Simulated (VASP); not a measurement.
# What PBE and r²SCAN cost for CaMg6ZnO8

The system is a crystal of composition CaMg6ZnO8. A run at the r²SCAN level (16 atoms, 5×5×3 k mesh) took 4.2 min in VASP, with 1 MPI rank on an Intel Xeon 6975P-C (Granite Rapids).

Cell: 16 atoms, space group P4/mmm, edges of 4.393, 4.393 and 8.630 Å, angles of 90°, 10.41 Å³ per atom. Single points with forces and stress, run with VASP 6.6.1. Settings: plane waves to 520 eV with PAW (Ca_sv, Mg, O, Zn); a 5×5×3 k mesh; no spin polarisation. Each run used 1 MPI rank on an Intel Xeon 6975P-C (Granite Rapids).
- PBE: 1.7 min; gap 2.97 eV, pressure −0.6 GPa, largest force 0.024 eV/Å
- r²SCAN (also field gradients): 4.2 min; gap 3.70 eV, pressure −5.7 GPa, largest force 0.144 eV/Å

No ratio is drawn from the two times, since the runs differ in settings. The gap is 0.73 eV wider with r²SCAN than with PBE. The time of r²SCAN includes a first step with PBE, which took 63 s.

Each step of the r²SCAN run was launched with `mpirun -np 1 vasp_std > vasp.out`.

Times are wall-clock times, each measured once on a host shared with other jobs, which makes it rough. Gaps are read on the k mesh, which can miss the band edges. The results hold for the settings shown, and need not be converged.
